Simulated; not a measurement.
# Timings for MgSnH2O2Cl2: HF and r²SCAN

MgSnH2O2Cl2 has 8 atoms, and is taken here as neutral and with spin multiplicity 1. A run at the r²SCAN-D4/def2-SVP level (118 basis functions) finished in 1.9 s, on 2 threads of an Intel Xeon Platinum 8581C (Emerald Rapids).

Neighbour distances include: Sn–Cl 2.51 Å, Mg–Sn 3.06 Å, Sn–O 1.93 Å, Mg–Cl 2.17 to 2.42 Å. No bond of normal length joins MgSnOCl2 and H2O, which come within 2.17 Å. Single points, run with an electronic-structure code. Each one ran with 2 threads of an Intel Xeon Platinum 8581C (Emerald Rapids).

| Method | Basis | Energy (hartree) | Wall time | Notes |
| --- | --- | --- | --- | --- |
| r²SCAN-D4 | def2-SVP (118 functions) | −1486.11294 | 1.9 s | no search from other starts; core potential |
| HF | STO-3G (66 functions) | −7218.67376 | 0.69 s |  |

No ratio is drawn from the two times, since the runs differ in settings.

The r²SCAN-D4/def2-SVP run was launched with `dft run input.yaml --threads 2 --pin off --max-ram 4350MiB --events-out events.jsonl --progress --plain --runs-dir runs`.

Each time is the wall time of a single run on a host shared with other jobs, which makes it rough. The program was a development build of December 2026, and later builds may differ in speed. Unless noted, its times include a search for a lower state from other starts. Results belong to these settings; their convergence is not shown here.
